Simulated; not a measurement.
The cost of calculations on CH7SbSn

CH7SbSn (SMILES [SnH3][CH2][SbH2]) has 10 atoms, and is taken here as neutral and with spin multiplicity 1. A run at the CCSD(T)/def2-TZVPP level (229 basis functions) needed 3.2 min, on 4 threads of an Arm Neoverse V1. Every run below took under five minutes.

Neighbour distances include: C–Sb 2.16 Å, Sn–C 2.14 Å, Sb–H 1.71 Å, Sn–H 1.71 Å. Single points, run with an electronic-structure code. Settings: core potential. Each run used 4 threads of an Arm Neoverse V1.

Method     Basis                       Energy (hartree)  Correlation energy (hartree)  HOMO–LUMO gap (eV)  Dipole (D)  Wall time  Notes
LDA        def2-TZVPP (229 functions)  −495.70665        –                             4.52                –           1.2 s
revPBE-D4  def2-TZVPP (229 functions)  −496.93928        –                             4.60                –           1.9 s
B97M-V     def2-TZVPP (229 functions)  −496.84789        –                             4.86                –           10 s
r²SCAN-D4  def2-TZVPP (229 functions)  −496.98661        –                             5.06                0.94        4.9 s      also forces
HSE06-D4   def2-TZVPP (229 functions)  −496.79486        –                             5.51                –           3.1 s
LC-ωPBE    def2-TZVPP (229 functions)  −496.88754        –                             10.64               –           2.5 s
PBE0-D4    def2-TZVPP (229 functions)  −496.80222        –                             6.25                –           2.9 s
B2PLYP     def2-TZVPP (229 functions)  −496.37214        –                             –                   –           5.5 s      9 frozen orbitals
MP2        def2-QZVPP (431 functions)  −495.86959        −1.34346                      –                   –           17 s       9 frozen orbitals
RPA@PBE    def2-TZVPP (229 functions)  −495.81340        −1.34469                      –                   –           6.0 s      9 frozen orbitals
CCSD(T)    def2-TZVPP (229 functions)  −495.45177        −0.93147                      –                   –           3.2 min    9 frozen orbitals

With matching settings and hardware, B2PLYP/def2-TZVPP took about 4.6 times as long as LDA/def2-TZVPP, RPA@PBE/def2-TZVPP about 5.0 times and CCSD(T)/def2-TZVPP about 160 times. No ratio to LDA/def2-TZVPP is drawn for r²SCAN-D4/def2-TZVPP or MP2/def2-QZVPP, since the runs differ in settings.

The CCSD(T)/def2-TZVPP run was launched with:
    dft run in.yaml --threads 4 --pin off --events-out ev --progress --plain --max-ram 10444MiB

Each time is the wall time of a single run on a shared host, where other jobs can slow it. The times of the program are those of a development build of December 2026. Unless noted, its times include a search for a lower state from other starts. Results belong to these settings; their convergence is not shown here.
